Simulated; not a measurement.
# Timings for Ba4HfZr3O12: PBEsol and HSE06

The system is a periodic cell of composition Ba4HfZr3O12. A run at the HSE06 level (40 atoms, 1×1×1 k mesh) finished in 13 s, on one NVIDIA GB300 GPU and 8 threads of an Arm Neoverse V2.

Cell: 40 atoms, edges of 8.348 Å, angles of 90°, 14.55 Å³ per atom. Single point with forces, populations and analysis of states, computed with an electronic-structure code. Settings: plane waves to 420 eV with PAW; a 1×1×1 k mesh; no spin polarisation. HSE06 took 13 s on one NVIDIA GB300 GPU and 8 threads of an Arm Neoverse V2. Result: gap 4.65 eV, largest force 0.129 eV/Å.

Starting cell: 40 atoms, edges of 8.347 Å, angles of 90°, 14.54 Å³ per atom. Relaxation of the atoms and part of the cell, computed with an electronic-structure code. Further output: populations. Settings: plane waves to 420 eV with PAW; a 1×1×1 shifted k mesh; no spin polarisation; symmetry off. PBEsol took 4.9 s on one NVIDIA GB300 GPU and 8 threads of an Arm Neoverse V2. Result: relaxed volume 14.55 Å³/atom, gap 4.07 eV.

Each time is the wall time of a single run on a shared host, where other jobs can slow it. Other jobs may have used the GPU too. The program was a development build of December 2026, and later builds may differ in speed. Gaps are read on the k mesh, which can miss the band edges. The 1×1×1 mesh is coarse, and a denser one would cost more. The results hold for the settings shown, and need not be converged.
